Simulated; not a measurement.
# The cost of calculations on BGe

BGe has 2 atoms, and is taken here with a charge of −1 and with spin multiplicity 1. A run at the RPA@PBE/aug-cc-pVTZ level (105 basis functions) took 26 s, on 1 thread of an AMD EPYC 9R45 (Zen 5). Every run below took under a minute.

Neighbour distances: B–Ge 1.84 Å. Single points, computed with an electronic-structure code. Settings: unrestricted. Each run used 1 thread of an AMD EPYC 9R45 (Zen 5).

| Method | Basis | Energy (hartree) | Correlation energy (hartree) | Wall time | Notes |
| --- | --- | --- | --- | --- | --- |
| BLYP | aug-cc-pVTZ (105 functions) | −2101.83492 | – | 17 s |  |
| PBE | aug-cc-pVTZ (105 functions) | −2101.42788 | – | 17 s |  |
| r²SCAN | aug-cc-pVTZ (105 functions) | −2101.75686 | – | 41 s |  |
| HF | aug-cc-pVTZ (105 functions) | −2099.97564 | – | 9.5 s |  |
| B3LYP | aug-cc-pVTZ (105 functions) | −2101.83064 | – | 20 s |  |
| PBE0 | aug-cc-pVTZ (105 functions) | −2101.47956 | – | 18 s |  |
| ωB97M-V | aug-cc-pVTZ (105 functions) | −2101.64678 | – | 32 s |  |
| B2PLYP | aug-cc-pVTZ (105 functions) | −2101.33940 | – | 18 s | 15 frozen orbitals |
| MP2 | def2-SVP (46 functions) | −2099.75329 | −0.11729 | 2.4 s | 15 frozen orbitals |
| RPA@PBE | aug-cc-pVTZ (105 functions) | −2100.27685 | −0.34304 | 26 s | 15 frozen orbitals |
| CCSDT(Q) | 6-31G (38 functions) | −2099.68792 | −0.17036 | 2.5 s | 15 frozen orbitals; no search from other starts |

No ratio to PBE/aug-cc-pVTZ is drawn for the higher levels, because of different settings or searches for a lower state. The highest filled level lies above zero in at least one run, where the extra charge is then held only by the finite basis. ⟨S²⟩ of the unrestricted determinant reaches 1.39, against 0.00 for a pure spin state.

Another geometry was used too. Neighbour distances: B–Ge 1.92 Å. Single points, run with an electronic-structure code.

| Method | Basis | Energy (hartree) | Wall time | Hardware | Notes |
| --- | --- | --- | --- | --- | --- |
| PBE | aug-cc-pVTZ (105 functions) | −2101.43117 | 29 s | 1 thread, AMD EPYC 7R13 (Zen 3) | unrestricted |
| FIC-NEVPT4(SD)(8,6) | STO-3G (23 functions) | −2075.79623 | 0.63 s | 1 thread, Arm Neoverse V1 | no search from other starts |
| full CI | STO-3G (23 functions) | −2075.81046 | 1.1 s | 1 thread, Arm Neoverse V1 | 15 frozen orbitals |

No ratio to PBE/aug-cc-pVTZ is drawn for FIC-NEVPT4(SD)(8,6)/STO-3G or full CI/STO-3G, since the runs differ in hardware and settings. The highest filled level lies above zero in at least one run, where the extra charge is then held only by the finite basis. ⟨S²⟩ of the unrestricted determinant reaches 1.01, against 0.00 for a pure spin state.

The RPA@PBE/aug-cc-pVTZ run was launched with `dft run in.yaml --threads 1 --pin off --events-out ev --progress --plain --max-ram 2393MiB`.

Times are wall-clock times, each measured once on a host shared with other jobs, which makes it rough. The program was a development build of December 2026, and later builds may differ in speed. Unless noted, its times include a search for a lower state from other starts. The results hold for the settings shown, and need not be converged.
